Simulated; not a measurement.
# Timings for Sn2Te: PBE and r²SCAN

The system is a crystal of composition Sn2Te. A run at the r²SCAN level (9 atoms, 8×8×2 k mesh) finished in 8.8 min, on 1 thread of an Intel Xeon 6975P-C (Granite Rapids).

Cell: 9 atoms, space group Cm, edges of 4.614, 4.614 and 15.951 Å, angles of 90.4°, 90.4° and 58.8°, 32.29 Å³ per atom. Single points with forces, stress, bands on a path, DOS, Bader charges, populations and fields on a grid, run with an electronic-structure code. Settings: an 8×8×2 k mesh; no spin polarisation. Each one ran with 1 thread of an Intel Xeon 6975P-C (Granite Rapids).

| Method | Basis | Gap (eV) | Pressure (GPa) | Largest force (eV/Å) | Wall time |
| --- | --- | --- | --- | --- | --- |
| PBE | PAW, 420 eV | none | 0.0 | 0.007 | 6.0 min |
| r²SCAN | PAW, 500 eV | none | −1.0 | 0.131 | 8.8 min |

No ratio is drawn from the two times, since the runs differ in settings.

The r²SCAN run was launched with `dft run input.yaml --threads 1 --pin off --max-ram 2560MiB --backend cpu --events-out ev --progress --plain --runs-dir out`.

Each time is the wall time of a single run on a shared host, where other jobs can slow it. The program was a development build of December 2026, and later builds may differ in speed. Results belong to these settings; their convergence is not shown here.
